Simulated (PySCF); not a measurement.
# C4H11NSi: results and run times by method

C4H11NSi (SMILES N[SiH2]C1CCC1) has 17 atoms, and is taken here as neutral and with spin multiplicity 1. An NMR calculation at the BHandHLYP/pcSseg-1 level (164 basis functions) finished in 16 s in PySCF, on 1 thread of an Arm Neoverse V1. Every run below took under a minute.

Neighbour distances include: Si–N 1.74 Å, Si–C 1.88 Å, C–C 1.54 to 1.55 Å, Si–H 1.50 to 1.51 Å. NMR calculations, computed with PySCF 2.14.0 (with in-house routines). Settings: pcSseg-1 (164 functions); density fitting. Hardware for each run: 1 thread of an Arm Neoverse V1.
- BHandHLYP: 16 s; mean C shielding 162.5 ppm, mean H shielding 29.45 ppm, HOMO–LUMO gap 10.23 eV
- LC-ωPBE: 34 s; mean C shielding 169.7 ppm, mean H shielding 29.38 ppm, HOMO–LUMO gap 13.15 eV
- ωB97X-D: 22 s; mean C shielding 163.4 ppm, mean H shielding 29.37 ppm, HOMO–LUMO gap 11.83 eV

Each time is the wall time of a single run on a host shared with other jobs, which makes it rough. The results hold for the settings shown, and need not be converged.
